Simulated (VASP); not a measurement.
# CeO at 3 levels of theory: results, times and hardware

The system is a crystal of composition CeO. A run at the r²SCAN level (2 atoms, 9×9×9 k mesh) took 13 min in VASP, with 1 MPI rank on an Intel Xeon Platinum 8559C (Emerald Rapids).

Cell: 2 atoms, space group R-3m, edges of 4.180 Å, angles of 34.3°, 10.33 Å³ per atom. Single points with forces, stress and populations, run with VASP 6.6.1. Settings: plane waves to 520 eV with PAW (Ce, O); a 9×9×9 k mesh; spin-polarised.

| Method | Gap (eV) | Pressure (GPa) | Net moment (μB) | Wall time | Hardware | Notes |
| --- | --- | --- | --- | --- | --- | --- |
| LDA+U | none | 144.0 | 0.00 | 7.4 min | 1 MPI rank, Intel Xeon Platinum 8488C (Sapphire Rapids) | U = 5 eV on Ce |
| PBE | none | 128.3 | 0.00 | 4.2 min | 1 MPI rank, Intel Xeon Platinum 8559C (Emerald Rapids) | also fields on a grid |
| r²SCAN | none | 129.6 | 0.11 | 13 min | 1 MPI rank, Intel Xeon Platinum 8559C (Emerald Rapids) | also bands on a path |

No ratio to PBE is drawn for r²SCAN, since the runs differ in settings.

The r²SCAN run was launched with `mpirun -np 1 vasp_std > vasp.out`.

Times are wall-clock times, each measured once on a shared host, where other jobs can slow it. Some runs may not have reached the lowest state. Results belong to these settings; their convergence is not shown here.
